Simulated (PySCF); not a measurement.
# How long does ωB97X take for CH2BrCl?

CH2BrCl has 5 atoms, and is taken here with a charge of −1 and with spin multiplicity 2. A run at the ωB97X-D3(BJ)/ma-def2-TZVP level (140 basis functions) took 13 s in PySCF, on 1 thread of an Intel Xeon Platinum 8259CL (Cascade Lake). Every run below took under a minute.

Neighbour distances: C–Br 1.93 Å, C–Cl 1.77 Å, C–H 1.09 Å. Single points, computed with PySCF 2.14.0 (with in-house routines). Settings: unrestricted; density fitting. Each one ran with 1 thread of an Intel Xeon Platinum 8259CL (Cascade Lake).
- LDA (6-31G, 53 functions): 2.7 s; energy −3067.76638 hartree
- ωB97X-D3(BJ) (ma-def2-TZVP, 140 functions): 13 s; energy −3073.60124 hartree

No cost ratio is given, since the runs differ in settings. The highest filled level lies above zero in at least one run, where the extra charge is then held only by the finite basis.

Each time is the wall time of a single run on a shared host, where other jobs can slow it. The results hold for the settings shown, and need not be converged.
